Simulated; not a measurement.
CH5SSi: results and run times by method

CH5SSi (SMILES C[SiH]=[SH+]) has 8 atoms, and is taken here with a charge of +1 and with spin multiplicity 3, which need not be its ground state. A run at the PBE0/def2-TZVPD level (171 basis functions) needed 17 s, on 1 thread of an AMD EPYC (Zen 3). Every run below took under a minute.

Neighbour distances include: Si–S 2.05 Å, Si–C 1.83 Å, S–H 1.36 Å, Si–H 1.48 Å. Single point, run with an electronic-structure code. Settings: def2-TZVPD (171 functions); unrestricted. PBE0 took 17 s on 1 thread of an AMD EPYC (Zen 3). Result: energy −728.11530 hartree.

Another geometry was used too. Neighbour distances include: Si–S 2.10 Å, Si–C 1.87 Å, S–H 1.34 Å, Si–H 1.44 Å. Single point, computed with an electronic-structure code. Settings: def2-SVP (75 functions); unrestricted; no search from other starts. r²SCAN-D4 took 8.7 s on 1 thread of an AMD EPYC (Zen 3). Result: energy −728.06755 hartree.

The PBE0/def2-TZVPD run was launched with:
    dft run input.yaml --threads 1 --pin off --max-ram 2610MiB --events-out events.jsonl --progress --plain --runs-dir runs

Times are wall-clock times, each measured once on a shared host, where other jobs can slow it. The program was a development build of December 2026, and later builds may differ in speed. Unless noted, its times include a search for a lower state from other starts. The results hold for the settings shown, and need not be converged.
